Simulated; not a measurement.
# Timings for Li3Te: PBE, CCSD(T) and more

Li3Te has 4 atoms, and is taken here with a charge of +1 and with spin multiplicity 1. A run at the CCSD(T)/def2-TZVPP level (107 basis functions) finished in 3.3 s, on 4 threads of an Arm Neoverse V2, building on an earlier run. Every run below took under ten seconds.

Neighbour distances: Li–Te 2.50 Å. Single points, run with an electronic-structure code. Settings: core potential; started from an earlier run. Each run used 4 threads of an Arm Neoverse V2.

| Method | Basis | Energy (hartree) | Correlation energy (hartree) | HOMO–LUMO gap (eV) | Wall time | Notes |
| --- | --- | --- | --- | --- | --- | --- |
| LDA | def2-TZVP (92 functions) | −289.72584 | – | 3.16 | 0.30 s | no search from other starts |
| PBE-D4 | def2-TZVP (92 functions) | −290.44467 | – | 3.02 | 0.50 s | no search from other starts |
| r²SCAN-D4 | def2-TZVP (92 functions) | −290.61868 | – | 3.88 | 1.1 s | no search from other starts |
| CAM-B3LYP-D4 | def2-TZVP (92 functions) | −290.48435 | – | 6.03 | 0.65 s | no search from other starts |
| LC-ωPBE | def2-TZVP (92 functions) | −290.51504 | – | 8.10 | 0.65 s | no search from other starts |
| PBE0-D4 | def2-TZVP (92 functions) | −290.48132 | – | 4.46 | 0.70 s |  |
| B2PLYP | def2-TZVP (92 functions) | −290.33302 | – | – | 0.90 s | 4 frozen orbitals; no search from other starts |
| MP2 | def2-TZVP (92 functions) | −289.89310 | −0.56655 | – | 0.40 s | 4 frozen orbitals; no search from other starts |
| RPA@PBE | def2-TZVP (92 functions) | −290.10967 | −0.79925 | – | 1.0 s | 4 frozen orbitals; no search from other starts |
| CCSD(T) | def2-TZVPP (107 functions) | −289.89910 | −0.57131 | – | 3.3 s | 4 frozen orbitals; no search from other starts |

No ratio to PBE-D4/def2-TZVP is drawn for the higher levels, because of different settings or a start from an earlier run.

The CCSD(T)/def2-TZVPP run was launched with `dft run in.yaml --threads 4 --pin off --events-out ev --progress --plain --max-ram 3916MiB`.

Each time is the wall time of a single run on a host shared with other jobs, which makes it rough. The times of the program are those of a development build of December 2026. Unless noted, its times include a search for a lower state from other starts. The results hold for the settings shown, and need not be converged.
